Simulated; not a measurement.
# The cost of calculations on SnH2OCl

SnH2OCl has 5 atoms, and is taken here with a charge of +1 and with spin multiplicity 1. A run at the CCSD(T)/def2-TZVPP level (151 basis functions) finished in 47 s, on 1 thread of an Intel Xeon Platinum 8259CL (Cascade Lake).

Neighbour distances: Sn–Cl 2.82 Å, Sn–O 1.94 Å, Cl–H 1.30 Å, O–H 0.97 Å. Single points, run with an electronic-structure code. Settings: core potential. Each run used 1 thread of an Intel Xeon Platinum 8259CL (Cascade Lake).
- PBE0 (def2-TZVPD, 160 functions; also forces): 6.3 s; energy −750.52883 hartree, HOMO–LUMO gap 5.89 eV
- CCSD(T) (def2-TZVPP, 151 functions; 10 frozen orbitals): 47 s; energy −749.49716 hartree, correlation energy −0.77288 hartree

No ratio is drawn from the two times, since the runs differ in settings.

Another geometry was used too. Neighbour distances: Sn–Cl 2.64 Å, Sn–O 1.93 Å, Cl–H 1.28 Å, O–H 0.96 Å. Single point, run with an electronic-structure code. Settings: def2-SVP (68 functions); no search from other starts; core potential. r²SCAN-D4 took 1.7 s on 1 thread of an Intel Xeon Platinum 8259CL (Cascade Lake). Result: energy −750.48619 hartree, HOMO–LUMO gap 4.49 eV.

The CCSD(T)/def2-TZVPP run was launched with `dft run input.yaml --threads 1 --pin off --max-ram 2610MiB --events-out events.jsonl --progress --plain --runs-dir runs`.

Each time is the wall time of a single run on a host shared with other jobs, which makes it rough. The times of the program are those of a development build of December 2026. Unless noted, its times include a search for a lower state from other starts. The results hold for the settings shown, and need not be converged.
